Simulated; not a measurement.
# Timings for Al2N2H8: HF and r²SCAN

Al2N2H8 has 12 atoms, and is taken here as neutral and with spin multiplicity 1. A run at the r²SCAN-D4/def2-SVP level (104 basis functions) needed 2.3 s, on 2 threads of an Arm Neoverse V2. Every run below took under ten seconds.

Neighbour distances: Al–Al 2.72 Å, Al–N 1.80 to 2.05 Å, Al–H 1.53 to 1.65 Å, N–H 1.01 to 1.03 Å. Single points, computed with an electronic-structure code. Each run used 2 threads of an Arm Neoverse V2.

| Method | Basis | Energy (hartree) | HOMO–LUMO gap (eV) | Wall time | Notes |
| --- | --- | --- | --- | --- | --- |
| r²SCAN-D4 | def2-SVP (104 functions) | −598.88136 | 4.67 | 2.3 s | no search from other starts |
| HF | STO-3G (36 functions) | −590.19312 | – | 0.14 s |  |

No ratio is drawn from the two times, since the runs differ in settings.

The r²SCAN-D4/def2-SVP run was launched with `dft run input.yaml --threads 2 --pin off --max-ram 5220MiB --events-out events.jsonl --progress --plain --runs-dir runs`.

Times are wall-clock times, each measured once on a host shared with other jobs, which makes it rough. The times of the program are those of a development build of December 2026. Unless noted, its times include a search for a lower state from other starts. The results hold for the settings shown, and need not be converged.
